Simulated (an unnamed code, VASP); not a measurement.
# How long does HSE06 take for Ga4Al4N8?

The system is an interface cell of composition Ga4Al4N8. A run at the HSE06 level (16 atoms, 4×4×1 k mesh) took 7.3 s in the unnamed code, on one NVIDIA H100 GPU and 4 threads of an AMD EPYC 7R13 (Zen 3).

Cell: 16 atoms, edges of 3.181, 3.181 and 17.457 Å, angles of 90°. Single points with forces, populations and analysis of states, run with the unnamed code. Settings: a 4×4×1 k mesh; no spin polarisation. Each one ran with one NVIDIA H100 GPU and 4 threads of an AMD EPYC 7R13 (Zen 3).
- r²SCAN (plane waves to 500 eV with PAW): 2.0 s; gap 2.91 eV, largest force 0.078 eV/Å
- HSE06 (plane waves to 420 eV with PAW; also fields on a grid): 7.3 s; gap 3.74 eV, largest force 0.054 eV/Å

No ratio is drawn from the two times, since the runs differ in settings.

Another structure of this composition: 16 atoms, edges of 3.183, 3.183 and 20.232 Å, angles of 90°, 90° and 120°. Single points with forces and stress, computed with VASP 6.6.1. Settings: plane waves to 520 eV with PAW (Al, Ga_d, N); no spin polarisation.
- PBEsol (6×6×1 mesh): gap 2.38 eV, largest force 0.010 eV/Å
- HSE06 (4×4×1 mesh; PRECFOCK = Fast): gap 3.70 eV, largest force 0.064 eV/Å

Another structure of this composition, at the start: 16 atoms, edges of 3.107, 3.107 and 20.561 Å, angles of 90°, 90° and 120°. Relaxation of the atoms and part of the cell, run with the unnamed code. Further output: populations and fields on a grid. Settings: plane waves to 500 eV with PAW; a 9×9×1 k mesh; no spin polarisation. r²SCAN took 24 s on 8 threads of an Arm Neoverse V2. Result: gap 2.95 eV.

The HSE06 (unnamed code) run was launched with `dft run in.yaml --threads 4 --pin off --max-ram 42750MiB --runs-dir r --events-out ev --progress --plain --backend cuda --devices 0, --max-vram 37GiB`.

Times are wall-clock times, each measured once on a host shared with other jobs, which makes it rough. Other jobs may have used the GPU too. The times of the unnamed code are those of a development build of December 2026. Gaps lie between the cell's highest filled and lowest empty level on the k mesh. The results hold for the settings shown, and need not be converged.
